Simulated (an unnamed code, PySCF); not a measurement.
# How long does CCSD(T) take for C2H5F3OSi?

C2H5F3OSi (SMILES FC(F)(F)CO[SiH3]) has 12 atoms, and is taken here as neutral and with spin multiplicity 1. A run at the CCSD(T)/6-31++G** level (160 basis functions) took 34 s in the unnamed code, on 4 threads of an AMD EPYC 9R45 (Zen 5).

Neighbour distances include: Si–O 1.65 Å, C–F 1.33 to 1.34 Å, C–O 1.39 Å, C–C 1.51 Å. Single points, computed with the unnamed code. Each one ran with 4 threads of an AMD EPYC 9R45 (Zen 5).

| Method | Basis | Energy (hartree) | Correlation energy (hartree) | HOMO–LUMO gap (eV) | Dipole (D) | Wall time | Notes |
| --- | --- | --- | --- | --- | --- | --- | --- |
| LDA | def2-TZVPP (298 functions) | −739.39187 | – | 6.05 | – | 0.75 s |  |
| revPBE-D4 | def2-TZVPP (298 functions) | −743.51693 | – | 6.32 | – | 1.1 s |  |
| B97M-V | def2-TZVPP (298 functions) | −743.50561 | – | 6.92 | – | 4.1 s |  |
| r²SCAN-D4 | def2-TZVPP (298 functions) | −743.48261 | – | 7.03 | 2.38 | 2.2 s | also forces |
| HSE06-D4 | def2-TZVPP (298 functions) | −743.10980 | – | 7.89 | – | 1.9 s |  |
| PBE0-D4 | def2-TZVPP (298 functions) | −743.13649 | – | 8.67 | – | 1.7 s |  |
| r²SCANh-D4 | def2-TZVPP (298 functions) | −743.45693 | – | 7.90 | – | 2.4 s |  |
| B2PLYP | def2-TZVPP (298 functions) | −743.31409 | – | – | – | 3.0 s | 11 frozen orbitals |
| MP2 | def2-TZVPP (298 functions) | −742.43981 | −1.42542 | – | – | 2.2 s | 11 frozen orbitals |
| RPA@PBE | def2-TZVPP (298 functions) | −743.14970 | −2.22889 | – | – | 3.0 s | 11 frozen orbitals |
| CCSD(T) | 6-31++G** (160 functions) | −741.94119 | −1.13795 | – | – | 34 s | 11 frozen orbitals; density fitting |

With matching settings and hardware, B2PLYP/def2-TZVPP took about 2.8 times as long as revPBE-D4/def2-TZVPP, MP2/def2-TZVPP about 2.0 times and RPA@PBE/def2-TZVPP about 2.7 times. No ratio to revPBE-D4/def2-TZVPP is drawn for r²SCAN-D4/def2-TZVPP or CCSD(T)/6-31++G**, since the runs differ in settings.

Another geometry was used too. Neighbour distances include: Si–O 1.63 Å, C–F 1.33 to 1.34 Å, C–O 1.38 Å, C–C 1.53 Å. NMR calculations with field gradients, run with PySCF 2.14.0 (with in-house routines). Settings: pcSseg-1 (151 functions); density fitting.

| Method | Mean C shielding (ppm) | Mean H shielding (ppm) | HOMO–LUMO gap (eV) |
| --- | --- | --- | --- |
| BP86 | 77.5 | 26.98 | 6.29 |
| PBE0 | 86.3 | 27.13 | 8.66 |

The CCSD(T)/6-31++G** run was launched with `dft run in.yaml --threads 4 --pin off --events-out ev --progress --plain --max-ram 11315MiB`.

Times are wall-clock times, each measured once on a host shared with other jobs, which makes it rough. The times of the unnamed code are those of a development build of December 2026. Unless noted, its times include a search for a lower state from other starts. The results hold for the settings shown, and need not be converged.
